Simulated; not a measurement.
# Si17H22O: results and run times by method

Si17H22O has 40 atoms, and is taken here as neutral and with spin multiplicity 3, which need not be its ground state. A run at the PBE0-D4/def2-TZVP level (792 basis functions) finished in 29 s, on one NVIDIA H100 GPU and 2 threads of an AMD EPYC 7R13 (Zen 3). Every run below took under a minute.

Neighbour distances: Si–Si 2.35 to 2.36 Å, Si–O 1.55 Å, Si–H 1.50 Å. Single points, run with an electronic-structure code. Settings: def2-TZVP (792 functions); unrestricted; no search from other starts; density fitting. Each one ran with one NVIDIA H100 GPU and 2 threads of an AMD EPYC 7R13 (Zen 3).

| Method | Energy (hartree) | Wall time | Notes |
| --- | --- | --- | --- |
| PBE-D4 | −5007.60977 | 20 s | started from an earlier run |
| PBE0-D4 | −5008.07986 | 29 s |  |

No cost ratio is given, since the runs differ in settings. A busy host probably lengthened the runs of PBE-D4 and PBE0-D4.

The PBE0-D4 run was launched with `dft run in.yaml --threads 2 --pin off --events-out ev --progress --plain --max-ram 32768MiB --backend cuda --devices 0, --max-vram 18GiB`.

Each time is the wall time of a single run on a shared host, where other jobs can slow it. Other jobs may have used the GPU too. The program was a development build of December 2026, and later builds may differ in speed. Results belong to these settings; their convergence is not shown here.
